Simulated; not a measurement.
How long does HSE06 take for ZrZn31Se32?

The system is a supercell of composition ZrZn31Se32 with a charge of −1 per cell. A run at the HSE06 level (64 atoms, 1×1×1 shifted k mesh) finished in 86 s, on one NVIDIA GB200 GPU and 8 threads of an Arm Neoverse V2. Every run below took under five minutes.

Cell: 64 atoms, edges of 11.267 Å, angles of 90°, 22.35 Å³ per atom. Single point with forces, populations and analysis of states, run with an electronic-structure code. Settings: plane waves to 420 eV with PAW; a 1×1×1 shifted k mesh; spin-polarised; symmetry off. HSE06 took 86 s on one NVIDIA GB200 GPU and 8 threads of an Arm Neoverse V2. Result: largest force 0.255 eV/Å.

At one k point in this cell, the results of HSE06 may be off.

Starting cell: 64 atoms, edges of 11.267 Å, angles of 90°, 22.35 Å³ per atom. Its atoms' positions may differ from those above. Relaxation of the atoms, run with an electronic-structure code. Further output: populations. Settings: plane waves to 420 eV with PAW; a 1×1×1 shifted k mesh; spin-polarised; symmetry off. PBEsol took 7.6 s on one NVIDIA GB200 GPU and 8 threads of an Arm Neoverse V2. Result: gap 0.07 eV, net moment 2.93 μB.

The HSE06 run was launched with:
    dft run in.yaml --threads 8 --pin off --max-ram 118750MiB --runs-dir r --events-out ev --progress --plain --backend cuda --devices 0, --max-vram 170GiB

Times are wall-clock times, each measured once on a host shared with other jobs, which makes it rough. Other jobs may have used the GPU too. The times of the program are those of a development build of December 2026. With spin, its times can include a search for a lower state. Gaps lie between the cell's highest filled and lowest empty level on the k mesh. The results hold for the settings shown, and need not be converged.
